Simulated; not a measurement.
# CdSi47C48H at 3 levels of theory: results, times and hardware

The system is a supercell of composition CdSi47C48H with a charge of −1 per cell. A run at the HSE06 level (97 atoms, 1×1×1 shifted k mesh) needed 3.8 min, on 8 threads of an Arm Neoverse V2, building on an earlier run. Every run below took under five minutes.

Cell: 97 atoms, edges of 10.718, 10.718 and 10.129 Å, angles of 90°, 90° and 120°, 10.39 Å³ per atom. Single points with forces, run with an electronic-structure code. Settings: no spin polarisation. Hardware for each run: 8 threads of an Arm Neoverse V2.
- PBE (plane waves to 420 eV with PAW (an earlier set); 2×2×2 shifted mesh; started from an earlier run; also populations and analysis of states): 54 s; gap 2.17 eV, largest force 0.042 eV/Å
- r²SCAN (plane waves to 500 eV with PAW (an earlier set); 1×1×1 shifted mesh): 20 s; gap 2.73 eV, largest force 0.439 eV/Å
- HSE06 (plane waves to 420 eV with PAW (an earlier set); 1×1×1 shifted mesh; started from an earlier run; also populations and analysis of states): 3.8 min; gap 3.30 eV, largest force 0.295 eV/Å

No ratio to PBE is drawn for r²SCAN or HSE06, since the runs differ in settings.

The HSE06 run was launched with `dft run input.yaml --threads 8 --pin off --max-ram 19783MiB --backend cpu --events-out ev --progress --plain --runs-dir out`.

Times are wall-clock times, each measured once on a host shared with other jobs, which makes it rough. The program was a development build of December 2026, and later builds may differ in speed. Gaps lie between the cell's highest filled and lowest empty level on the k mesh. The results hold for the settings shown, and need not be converged.
